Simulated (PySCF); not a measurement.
# How long does PBE0 take for C5H7N?

C5H7N (SMILES C=C(C)C1C=N1) has 13 atoms, and is taken here as neutral and with spin multiplicity 1. An NMR calculation at the PBE0/pcSseg-1 level (137 basis functions) needed 24 s in PySCF, on 1 thread of an Intel Xeon Platinum 8259CL (Cascade Lake). Every run below took under a minute.

Neighbour distances: C–N 1.25 to 1.51 Å, C–C 1.33 to 1.50 Å, C–H 1.06 to 1.09 Å. NMR calculations, computed with PySCF 2.14.0 (with in-house routines). Settings: pcSseg-1 (137 functions); density fitting. Each run used 1 thread of an Intel Xeon Platinum 8259CL (Cascade Lake).

| Method | Mean C shielding (ppm) | Mean H shielding (ppm) | HOMO–LUMO gap (eV) | Wall time | Notes |
| --- | --- | --- | --- | --- | --- |
| OPBE | 89.7 | 27.75 | 3.86 | 26 s |  |
| PBE0 | 84.7 | 27.78 | 6.03 | 24 s | also field gradients and fields on a grid |

No cost ratio is given, since the runs differ in settings.

Times are wall-clock times, each measured once on a shared host, where other jobs can slow it. Results belong to these settings; their convergence is not shown here.
